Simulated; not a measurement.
# How long does PBE0 take for Tl3?

Tl3 has 3 atoms, and is taken here as neutral and with spin multiplicity 2. A run at the PBE0-D4/def2-TZVP level (150 basis functions) took 8.5 s, on 4 threads of an Arm Neoverse V1, building on an earlier run. Every run below took under a minute.

No bond of normal length joins Tl, Tl and Tl, which come within 3.72 Å. Single points, computed with an electronic-structure code. Settings: def2-TZVP (150 functions); unrestricted; no search from other starts; core potential; started from an earlier run. Each run used 4 threads of an Arm Neoverse V1.

| Method | Energy (hartree) | Wall time |
| --- | --- | --- |
| PBE-D4 | −517.69346 | 15 s |
| r²SCAN-D4 | −517.81429 | 13 s |
| PBE0-D4 | −517.57449 | 8.5 s |

No ratio to PBE-D4 is drawn for r²SCAN-D4 or PBE0-D4, because of a start from an earlier run. ⟨S²⟩ of the unrestricted determinant reaches 1.61, against 0.75 for a pure spin state.

The PBE0-D4 run was launched with `dft run in.yaml --threads 4 --pin off --events-out ev --progress --plain --max-ram 3916MiB`.

Each time is the wall time of a single run on a host shared with other jobs, which makes it rough. The program was a development build of December 2026, and later builds may differ in speed. Results belong to these settings; their convergence is not shown here.
